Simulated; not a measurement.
CH8AlGeN: results and run times by method

CH8AlGeN has 12 atoms, and is taken here as neutral and with spin multiplicity 1. A run at the CCSD(T)/def2-TZVPP level (264 basis functions) finished in 3.9 min, on 4 threads of an Arm Neoverse V1. Every run below took under five minutes.

Neighbour distances include: Al–Ge 2.45 Å, Ge–N 2.06 Å, Ge–C 1.97 Å, Al–N 1.95 Å. Single points, computed with an electronic-structure code. Hardware for each run: 4 threads of an Arm Neoverse V1.

Method     Basis                       Energy (hartree)  Correlation energy (hartree)  HOMO–LUMO gap (eV)  Dipole (D)  Wall time  Notes
PBE-D4     def2-TZVPP (264 functions)  −2416.59894       –                             4.25                2.87        3.4 s      also forces
r²SCAN-D4  def2-TZVPP (264 functions)  −2417.08680       –                             4.75                2.93        7.0 s      also forces
B3LYP-D4   def2-TZVPP (264 functions)  −2417.27139       –                             5.66                2.74        6.5 s      also forces
PBE0-D4    def2-TZVPP (264 functions)  −2416.69050       –                             6.06                –           4.3 s
ωB97X-V    def2-TZVPP (264 functions)  −2416.91879       –                             10.21               –           11 s
B2PLYP     def2-TZVPP (264 functions)  −2416.60398       –                             –                   –           7.0 s      16 frozen orbitals
MP2        def2-QZVPP (513 functions)  −2415.42578       −1.04327                      –                   –           34 s       16 frozen orbitals
CCSD(T)    def2-TZVPP (264 functions)  −2415.14677       −0.81768                      –                   –           3.9 min    16 frozen orbitals

On like hardware and at like settings, r²SCAN-D4/def2-TZVPP took about 2.1 times as long as PBE-D4/def2-TZVPP, and B3LYP-D4/def2-TZVPP about 1.9 times. No ratio to PBE-D4/def2-TZVPP is drawn for the other higher levels, since the runs differ in settings.

The CCSD(T)/def2-TZVPP run was launched with:
    dft run in.yaml --threads 4 --pin off --events-out ev --progress --plain --max-ram 10444MiB

Times are wall-clock times, each measured once on a shared host, where other jobs can slow it. The times of the program are those of a development build of December 2026. Unless noted, its times include a search for a lower state from other starts. The results hold for the settings shown, and need not be converged.
